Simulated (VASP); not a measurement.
# What PBE and HSE06 cost for K2AlBiF6

The system is a crystal of composition K2AlBiF6. A run at the HSE06 level (10 atoms, 2×2×2 k mesh) took 7.2 min in VASP, with 1 MPI rank on an AMD EPYC 7R13 (Zen 3).

Cell: 10 atoms, space group Fm-3m, edges of 5.866 Å, angles of 60°, 14.28 Å³ per atom. Single points with forces and stress, run with VASP 6.6.1. Settings: no spin polarisation.
- PBE (plane waves to 600 eV with PAW (Al, Bi_d, F, K_sv); 7×7×7 mesh): 2.8 min with 1 MPI rank on an AMD EPYC (Zen 5); no gap, pressure 17.4 GPa, largest force 1.894 eV/Å
- HSE06 (plane waves to 520 eV with PAW (Al, Bi_d, F, K_sv); 2×2×2 mesh; PRECFOCK = Fast): 7.2 min with 1 MPI rank on an AMD EPYC 7R13 (Zen 3); no gap, pressure 14.5 GPa, largest force 2.143 eV/Å

No cost ratio is given, since the runs differ in hardware and settings. The forces show that the atoms are well away from equilibrium. The time of HSE06 includes a first step with PBE, which took 32 s.

Each step of the HSE06 run was launched with `mpirun -np 1 vasp_std > vasp.out`.

Times are wall-clock times, each measured once on a host shared with other jobs, which makes it rough. The 2×2×2 mesh is coarse, and a denser one would cost more. Results belong to these settings; their convergence is not shown here.
